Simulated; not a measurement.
# CH2MgNNa at 2 levels of theory: results, times and hardware

CH2MgNNa has 6 atoms, and is taken here as neutral and with spin multiplicity 1. A run at the r²SCAN-D4/def2-SVP level (71 basis functions) took 2.3 s, on 1 thread of an Arm Neoverse V2. Every run below took under ten seconds.

Neighbour distances include: Na–Mg 2.75 Å, Mg–C 2.23 Å, C–N 1.18 Å, Na–H 1.68 Å. Single points, run with an electronic-structure code. Hardware for each run: 1 thread of an Arm Neoverse V2.
- r²SCAN-D4 (def2-SVP, 71 functions; no search from other starts): 2.3 s; energy −456.00171 hartree
- HF (STO-3G, 30 functions): 0.14 s; energy −448.99794 hartree

No cost ratio is given, since the runs differ in settings.

The r²SCAN-D4/def2-SVP run was launched with `dft run input.yaml --threads 1 --pin off --max-ram 2610MiB --events-out events.jsonl --progress --plain --runs-dir runs`.

Each time is the wall time of a single run on a shared host, where other jobs can slow it. The program was a development build of December 2026, and later builds may differ in speed. Unless noted, its times include a search for a lower state from other starts. The results hold for the settings shown, and need not be converged.
